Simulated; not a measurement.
# How long does CCSD(T) take for Si4N4O2?

Si4N4O2 has 10 atoms, and is taken here as neutral and with spin multiplicity 1. A run at the CCSD(T)/def2-SVP level (156 basis functions) needed 49 s, on 4 threads of an Arm Neoverse V1, building on an earlier run.

Neighbour distances: Si–O 1.52 to 1.53 Å, Si–N 1.56 to 1.70 Å. Single points, run with an electronic-structure code. Settings: no search from other starts; started from an earlier run. Each one ran with 4 threads of an Arm Neoverse V1.
- BLYP-D4 (def2-TZVP, 334 functions): 4.3 s; energy −1527.59840 hartree, HOMO–LUMO gap 1.13 eV
- PBE-D4 (def2-TZVP, 334 functions; also forces): 5.5 s; energy −1526.62853 hartree, HOMO–LUMO gap 1.19 eV, dipole 5.27 D
- r²SCAN-D4 (def2-TZVP, 334 functions): 9.0 s; energy −1527.29998 hartree, HOMO–LUMO gap 1.51 eV
- B3LYP-D4 (def2-TZVP, 334 functions): 9.5 s; energy −1527.66954 hartree, HOMO–LUMO gap 2.57 eV
- PBE0-D4 (def2-TZVP, 334 functions): 14 s; energy −1526.67954 hartree, HOMO–LUMO gap 3.02 eV
- CCSD(T) (def2-SVP, 156 functions; 26 frozen orbitals): 49 s; energy −1523.88800 hartree, correlation energy −1.43946 hartree

No ratio to PBE-D4/def2-TZVP is drawn for the higher levels, since the runs differ in settings.

The CCSD(T)/def2-SVP run was launched with `dft run in.yaml --threads 4 --pin off --events-out ev --progress --plain --max-ram 4787MiB`.

Each time is the wall time of a single run on a host shared with other jobs, which makes it rough. The times of the program are those of a development build of December 2026. Results belong to these settings; their convergence is not shown here.
